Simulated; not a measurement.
C4H6N2Se: results and run times by method

C4H6N2Se (SMILES C[Se]c1cc[nH]n1) has 13 atoms, and is taken here as neutral and with spin multiplicity 1. A run at the r²SCAN-D4/def2-SVP level (146 basis functions) took 2.1 s, on 4 threads of an Arm Neoverse V1.

Neighbour distances include: C–Se 1.90 to 1.96 Å, N–N 1.33 Å, C–N 1.32 to 1.35 Å, C–C 1.37 to 1.41 Å. Single points, computed with an electronic-structure code. Each run used 4 threads of an Arm Neoverse V1.

Method     Basis                     Energy (hartree)  Wall time  Notes
r²SCAN-D4  def2-SVP (146 functions)  −2666.42036       2.1 s      no search from other starts
HF         STO-3G (54 functions)     −2634.11441       0.29 s

No ratio is drawn from the two times, since the runs differ in settings.

The r²SCAN-D4/def2-SVP run was launched with:
    dft run input.yaml --threads 4 --pin off --max-ram 7830MiB --events-out events.jsonl --progress --plain --runs-dir runs

Each time is the wall time of a single run on a host shared with other jobs, which makes it rough. The times of the program are those of a development build of December 2026. Unless noted, its times include a search for a lower state from other starts. Results belong to these settings; their convergence is not shown here.
